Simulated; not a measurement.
# The cost of calculations on RhCdF

The system is a crystal of composition RhCdF. A run at the r²SCAN level (12 atoms, 8×8×2 k mesh) needed 6.6 min, on 1 thread of an Arm Neoverse V2. Every run below took under ten minutes.

Starting cell: 12 atoms, space group P4/mmm, edges of 3.704, 3.704 and 14.473 Å, angles of 90°, 16.55 Å³ per atom. Relaxation of cell and atoms, run with an electronic-structure code. Further output: populations. Settings: plane waves to 420 eV with PAW; an 8×8×2 k mesh; spin-polarised. PBE took 2.0 min on 4 threads of an Arm Neoverse V2. Result: relaxed volume 16.48 Å³/atom, no gap, net moment 2.40 μB.

Another cell: 12 atoms, space group P4/mmm, edges of 3.693, 3.693 and 14.498 Å, angles of 90°, 16.48 Å³ per atom. Single point with forces, stress and populations, run with an electronic-structure code. Settings: plane waves to 500 eV with PAW; an 8×8×2 k mesh; spin-polarised. r²SCAN took 6.6 min on 1 thread of an Arm Neoverse V2. Result: no gap, pressure −3.3 GPa, largest force 0.279 eV/Å, net moment 4.28 μB.

The r²SCAN run was launched with `dft run input.yaml --threads 1 --pin off --max-ram 2560MiB --backend cpu --events-out ev --progress --plain --runs-dir out`.

Each time is the wall time of a single run on a host shared with other jobs, which makes it rough. The times of the program are those of a development build of December 2026. With spin, its times can include a search for a lower state. Some runs may not have reached the lowest state. The results hold for the settings shown, and need not be converged.
